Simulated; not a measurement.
# What r²SCAN and CCSD(T) cost for BSiH2OICl

BSiH2OICl (SMILES BO[Si](Cl)I) has 7 atoms, and is taken here as neutral and with spin multiplicity 2. A run at the CCSD(T)/def2-SVP level (100 basis functions) needed 39 s, on 2 threads of an Arm Neoverse V1. Every run below took under a minute.

Neighbour distances include: Si–I 2.46 Å, Si–Cl 2.07 Å, Si–O 1.67 Å, B–O 1.36 Å. Single points, run with an electronic-structure code. Settings: unrestricted; core potential. Each run used 2 threads of an Arm Neoverse V1.

| Method | Basis | Energy (hartree) | Correlation energy (hartree) | Dipole (D) | Wall time | Notes |
| --- | --- | --- | --- | --- | --- | --- |
| PBE0 | def2-TZVPD (243 functions) | −1148.48934 | – | 0.81 | 21 s | also forces |
| MP2 | def2-TZVPP (224 functions) | −1147.11982 | −1.10624 | – | 11 s | 16 frozen orbitals |
| CCSD(T) | def2-SVP (100 functions) | −1146.25549 | −0.64184 | – | 39 s | 16 frozen orbitals |

No ratio to PBE0/def2-TZVPD is drawn for MP2/def2-TZVPP or CCSD(T)/def2-SVP, since the runs differ in settings.

Another geometry was used too. Neighbour distances include: Si–I 2.47 Å, Si–Cl 2.02 Å, Si–O 1.61 Å, B–O 1.31 Å. Single point, run with an electronic-structure code. Settings: def2-SVP (100 functions); unrestricted; no search from other starts; core potential. r²SCAN-D4 took 3.6 s on 2 threads of an Arm Neoverse V1. Result: energy −1148.47552 hartree.

The CCSD(T)/def2-SVP run was launched with `dft run input.yaml --threads 2 --pin off --max-ram 4350MiB --events-out events.jsonl --progress --plain --runs-dir runs`.

Each time is the wall time of a single run on a shared host, where other jobs can slow it. The program was a development build of December 2026, and later builds may differ in speed. Unless noted, its times include a search for a lower state from other starts. Results belong to these settings; their convergence is not shown here.
